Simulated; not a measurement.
# How long does CCSD(T) take for C4H7NO2Si?

C4H7NO2Si (SMILES N#C[Si]1(O)CCCO1) has 15 atoms, and is taken here as neutral and with spin multiplicity 1. A run at the CCSD(T)/def2-SVP level (151 basis functions) finished in 47 s, on 4 threads of an Arm Neoverse V1. Every run below took under a minute.

Neighbour distances include: Si–O 1.66 to 1.68 Å, Si–C 1.87 Å, C–O 1.44 Å, C–N 1.17 Å. Single points, computed with an electronic-structure code. Each one ran with 4 threads of an Arm Neoverse V1.

| Method | Basis | Energy (hartree) | Correlation energy (hartree) | Wall time | Notes |
| --- | --- | --- | --- | --- | --- |
| MP2 | def2-TZVPP (357 functions) | −650.35151 | −1.43110 | 17 s | 12 frozen orbitals |
| CCSD(T) | def2-SVP (151 functions) | −649.62447 | −1.24285 | 47 s | 12 frozen orbitals |

No cost ratio is given, since the runs differ in settings.

Another geometry was used too. Neighbour distances include: Si–O 1.62 Å, Si–C 1.87 to 1.90 Å, C–O 1.41 Å, C–N 1.14 Å. Single point, run with an electronic-structure code. Settings: def2-SVP (151 functions); no search from other starts. r²SCAN-D4 took 2.3 s on 4 threads of an Arm Neoverse V1. Result: energy −650.82434 hartree.

The CCSD(T)/def2-SVP run was launched with `dft run input.yaml --threads 4 --pin off --max-ram 7830MiB --events-out events.jsonl --progress --plain --runs-dir runs`.

Times are wall-clock times, each measured once on a shared host, where other jobs can slow it. The program was a development build of December 2026, and later builds may differ in speed. Unless noted, its times include a search for a lower state from other starts. Results belong to these settings; their convergence is not shown here.
